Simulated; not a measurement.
# How long does r²SCAN take for CH2AlFSi?

CH2AlFSi (SMILES [F][AlH-]1[CH]=[Si+]1) has 6 atoms, and is taken here as neutral and with spin multiplicity 1. A run at the r²SCAN-D4/def2-SVP level (74 basis functions) needed 2.2 s, on 1 thread of an Arm Neoverse V1. Every run below took under ten seconds.

Neighbour distances include: Al–Si 2.60 Å, Al–F 1.66 Å, Si–C 1.77 Å, Al–C 1.97 Å. Single points, computed with an electronic-structure code. Each one ran with 1 thread of an Arm Neoverse V1.
- r²SCAN-D4 (def2-SVP, 74 functions; no search from other starts): 2.2 s; energy −670.66672 hartree
- HF (STO-3G, 30 functions): 0.18 s; energy −661.12497 hartree

No ratio is drawn from the two times, since the runs differ in settings.

The r²SCAN-D4/def2-SVP run was launched with `dft run input.yaml --threads 1 --pin off --max-ram 2610MiB --events-out events.jsonl --progress --plain --runs-dir runs`.

Times are wall-clock times, each measured once on a host shared with other jobs, which makes it rough. The program was a development build of December 2026, and later builds may differ in speed. Unless noted, its times include a search for a lower state from other starts. Results belong to these settings; their convergence is not shown here.
